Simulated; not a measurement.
Timings for AsP2: PBE, CCSD(T) and more

AsP2 has 3 atoms, and is taken here with a charge of +1 and with spin multiplicity 1. A run at the CCSD(T)/def2-TZVPP level (132 basis functions) took 3.4 s, on 4 threads of an Arm Neoverse V1, building on an earlier run. Every run below took under ten seconds.

Neighbour distances: As–P 2.27 to 2.37 Å, P–P 2.05 Å. Single points, run with an electronic-structure code. Hardware for each run: 4 threads of an Arm Neoverse V1.

Method     Basis                       Energy (hartree)  Correlation energy (hartree)  HOMO–LUMO gap (eV)  Wall time  Notes
PBE-D4     def2-TZVP (122 functions)   −2917.68465       –                             1.83                0.75 s     no search from other starts; started from an earlier run
r²SCAN-D4  def2-TZVP (122 functions)   −2918.25250       –                             2.07                2.1 s      no search from other starts; started from an earlier run
PBE0-D4    def2-TZVP (122 functions)   −2917.79000       –                             3.64                1.1 s
CCSD(T)    def2-TZVPP (132 functions)  −2915.98539       −0.55806                      –                   3.4 s      19 frozen orbitals; no search from other starts; started from an earlier run

No ratio to PBE-D4/def2-TZVP is drawn for r²SCAN-D4/def2-TZVP, PBE0-D4/def2-TZVP or CCSD(T)/def2-TZVPP, because of different settings or a start from an earlier run.

The CCSD(T)/def2-TZVPP run was launched with:
    dft run in.yaml --threads 4 --pin off --events-out ev --progress --plain --max-ram 3916MiB

Each time is the wall time of a single run on a host shared with other jobs, which makes it rough. The program was a development build of December 2026, and later builds may differ in speed. Unless noted, its times include a search for a lower state from other starts. The results hold for the settings shown, and need not be converged.
